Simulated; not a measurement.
# How long does r²SCAN take for Si3NH6F?

Si3NH6F (SMILES F[SiH]([SiH3])N=[SiH2]) has 11 atoms, and is taken here as neutral and with spin multiplicity 1. A run at the r²SCAN-D4/def2-SVP level (112 basis functions) finished in 1.6 s, on 2 threads of an Intel Xeon Gold 6455B (Sapphire Rapids). Every run below took under ten seconds.

Neighbour distances: Si–Si 2.30 Å, Si–F 1.63 Å, Si–N 1.61 to 1.71 Å, Si–H 1.46 to 1.47 Å. Single points, run with an electronic-structure code. Each one ran with 2 threads of an Intel Xeon Gold 6455B (Sapphire Rapids).

| Method | Basis | Energy (hartree) | HOMO–LUMO gap (eV) | Wall time | Notes |
| --- | --- | --- | --- | --- | --- |
| r²SCAN-D4 | def2-SVP (112 functions) | −1026.17299 | 3.76 | 1.6 s | no search from other starts |
| HF | STO-3G (43 functions) | −1012.04331 | – | 0.22 s |  |

No ratio is drawn from the two times, since the runs differ in settings.

The r²SCAN-D4/def2-SVP run was launched with `dft run input.yaml --threads 2 --pin off --max-ram 4350MiB --events-out events.jsonl --progress --plain --runs-dir runs`.

Each time is the wall time of a single run on a shared host, where other jobs can slow it. The program was a development build of December 2026, and later builds may differ in speed. Unless noted, its times include a search for a lower state from other starts. The results hold for the settings shown, and need not be converged.
